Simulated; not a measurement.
# C6H10 at 8 levels of theory: results, times and hardware

C6H10 has 16 atoms, and is taken here with a charge of +1 and with spin multiplicity 2. A run at the CCSD(T)/def2-TZVPP level (326 basis functions) took 17 s, on one NVIDIA H100 GPU and 2 threads of an AMD EPYC 7R13 (Zen 3).

Neighbour distances: C–C 1.33 to 1.54 Å, C–H 1.08 to 1.10 Å. Single points, computed with an electronic-structure code. Settings: unrestricted. Each one ran with one NVIDIA H100 GPU and 2 threads of an AMD EPYC 7R13 (Zen 3).

| Method | Basis | Energy (hartree) | Correlation energy (hartree) | Wall time | Notes |
| --- | --- | --- | --- | --- | --- |
| PBE-D4 | def2-TZVPP (326 functions) | −234.08484 | – | 3.6 s |  |
| r²SCAN-D4 | def2-TZVPP (326 functions) | −234.25842 | – | 4.2 s |  |
| B3LYP-D4 | def2-TZVPP (326 functions) | −234.42496 | – | 2.8 s |  |
| PBE0-D4 | def2-TZVPP (326 functions) | −234.12019 | – | 2.8 s |  |
| ωB97M-V | def2-TZVPP (326 functions) | −234.27263 | – | 3.8 s |  |
| B2PLYP | def2-TZVPP (326 functions) | −234.16929 | – | 3.6 s | 6 frozen orbitals |
| MP2 | def2-QZVPP (642 functions) | −233.83028 | −1.00683 | 7.5 s | 6 frozen orbitals |
| CCSD(T) | def2-TZVPP (326 functions) | −233.86503 | −1.05212 | 17 s | 6 frozen orbitals |

No ratio to PBE-D4/def2-TZVPP is drawn for the higher levels, because of different settings or searches for a lower state. A busy host probably lengthened the run of CCSD(T)/def2-TZVPP.

The CCSD(T)/def2-TZVPP run was launched with `dft run in.yaml --threads 2 --pin off --events-out ev --progress --plain --max-ram 31744MiB --backend cuda --devices 0, --max-vram 18GiB`.

Each time is the wall time of a single run on a host shared with other jobs, which makes it rough. Other jobs may have used the GPU too. The program was a development build of December 2026, and later builds may differ in speed. Unless noted, its times include a search for a lower state from other starts. The results hold for the settings shown, and need not be converged.
